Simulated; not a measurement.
# What PBE and r²SCAN cost for Li2CuAsO4

The system is a crystal of composition Li2CuAsO4. A run at the r²SCAN level (16 atoms, 4×4×3 k mesh) needed 95 s, on 1 thread of an Intel Xeon Platinum 8259CL (Cascade Lake). Every run below took under five minutes.

Cell: 16 atoms, space group P2_1, edges of 5.578, 5.099 and 6.879 Å, angles of 90°, 91.6° and 90°, 12.22 Å³ per atom. Single points with forces, stress, populations and field gradients, run with an electronic-structure code. Settings: a 4×4×3 k mesh; no spin polarisation. Hardware for each run: 1 thread of an Intel Xeon Platinum 8259CL (Cascade Lake).

| Method | Basis | Gap (eV) | Pressure (GPa) | Largest force (eV/Å) | Wall time | Notes |
| --- | --- | --- | --- | --- | --- | --- |
| PBE | PAW, 420 eV | 1.31 | −1.4 | 0.408 | 48 s |  |
| r²SCAN | PAW, 500 eV | 1.56 | −6.2 | 1.067 | 95 s | also fields on a grid |

No cost ratio is given, since the runs differ in settings.

The r²SCAN run was launched with `dft run input.yaml --threads 1 --pin off --max-ram 2560MiB --backend cpu --events-out ev --progress --plain --runs-dir out`.

Times are wall-clock times, each measured once on a shared host, where other jobs can slow it. The program was a development build of December 2026, and later builds may differ in speed. Gaps are read on the k mesh, which can miss the band edges. Results belong to these settings; their convergence is not shown here.
